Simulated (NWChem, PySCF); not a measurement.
# How long does MP2 take for C2HFOS?

C2HFOS has 6 atoms, and is taken here as neutral and with spin multiplicity 1. A run at the MP2/6-311++G(2d,2p) level (153 basis functions) finished in 9.3 s in PySCF, on 1 thread of an Arm Neoverse V2.

Neighbour distances include: S–O 1.70 Å, C–S 1.77 to 2.20 Å, C–F 1.32 Å, C–O 1.36 Å. Single points with forces, run with NWChem 7.3.0. Each one ran with 1 thread of an Intel Xeon 6975P-C (Granite Rapids).
- HF (3-21G, 51 functions): energy −644.67798 hartree
- B3LYP (6-31G*, 81 functions; Cartesian functions): energy −649.96243 hartree, HOMO–LUMO gap 4.49 eV, dipole 1.67 D

The geometry is the same as above. Single point, computed with PySCF 2.14.0. Settings: 6-311++G(2d,2p) (153 functions). MP2 (9 frozen orbitals) took 9.3 s on 1 thread of an Arm Neoverse V2. Result: energy −648.99119 hartree, correlation energy −0.86561 hartree.

The MP2/6-311++G(2d,2p) run was launched with `OMP_NUM_THREADS=1 python input.py`.

Each time is the wall time of a single run on a host shared with other jobs, which makes it rough. The results hold for the settings shown, and need not be converged.
